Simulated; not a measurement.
# Timings for NbN2H5O2: r²SCAN, PBE0 and more

NbN2H5O2 has 10 atoms, and is taken here as neutral and with spin multiplicity 3, which need not be its ground state. A run at the PBE0/def2-TZVPD level (239 basis functions) finished in 87 s, on 2 threads of an Arm Neoverse V1.

Neighbour distances: Nb–O 1.75 to 1.78 Å, Nb–N 1.99 to 2.19 Å, O–H 0.96 Å, N–H 1.02 Å. Single points, computed with an electronic-structure code. Settings: unrestricted. Each one ran with 2 threads of an Arm Neoverse V1.

| Method | Basis | Energy (hartree) | Wall time | Notes |
| --- | --- | --- | --- | --- |
| r²SCAN-D4 | def2-SVP (112 functions) | −319.68664 | 5.7 s | no search from other starts; core potential |
| HF | STO-3G (52 functions) | −3974.14252 | 3.6 s |  |

No cost ratio is given, since the runs differ in settings.

Another geometry was used too. Neighbour distances: Nb–O 1.70 to 1.91 Å, Nb–N 1.98 Å, O–H 0.96 Å, N–H 1.02 Å. Single point, run with an electronic-structure code. Settings: def2-TZVPD (239 functions); unrestricted; core potential. PBE0 took 87 s on 2 threads of an Arm Neoverse V1. Result: energy −319.77712 hartree.

The PBE0/def2-TZVPD run was launched with `dft run input.yaml --threads 2 --pin off --max-ram 5220MiB --events-out events.jsonl --progress --plain --runs-dir runs`.

Each time is the wall time of a single run on a shared host, where other jobs can slow it. The times of the program are those of a development build of December 2026. Unless noted, its times include a search for a lower state from other starts. The results hold for the settings shown, and need not be converged.
